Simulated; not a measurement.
NiH4S4 at 8 levels of theory: results, times and hardware

NiH4S4 has 9 atoms, and is taken here with a charge of −2 and with spin multiplicity 3, which need not be its ground state. A run at the RPA@PBE/def2-TZVPD level (268 basis functions) finished in 15 s, on 4 threads of an Intel Xeon Platinum 8488C (Sapphire Rapids), building on an earlier run. Every run below took under five minutes.

Neighbour distances: Ni–S 2.36 to 2.40 Å, S–H 1.35 Å. Single points, computed with an electronic-structure code. Settings: def2-TZVPD (268 functions); unrestricted; no search from other starts; started from an earlier run. Each run used 4 threads of an Intel Xeon Platinum 8488C (Sapphire Rapids).

Method      Energy (hartree)  Correlation energy (hartree)  Wall time  Notes
PBE-D4      −3102.79501       –                             8.0 s      also forces
r²SCAN-D4   −3103.59419       –                             29 s
HSE06-D4    −3102.87781       –                             40 s
r²SCANh-D4  −3103.56368       –                             43 s
ωB97M-V     −3103.52003       –                             79 s
PBE-QIDH    −3102.36318       –                             29 s       25 frozen orbitals
MP2         −3100.76729       −1.28910                      19 s       25 frozen orbitals
RPA@PBE     −3101.38687       −2.13707                      15 s       25 frozen orbitals

No ratio to PBE-D4 is drawn for the higher levels, since the runs differ in settings. The highest filled level lies above zero in at least one run, where the extra charge is then held only by the finite basis.

The RPA@PBE run was launched with:
    dft run in.yaml --threads 4 --pin off --events-out ev --progress --plain --max-ram 8704MiB

Times are wall-clock times, each measured once on a shared host, where other jobs can slow it. The times of the program are those of a development build of December 2026. The results hold for the settings shown, and need not be converged.
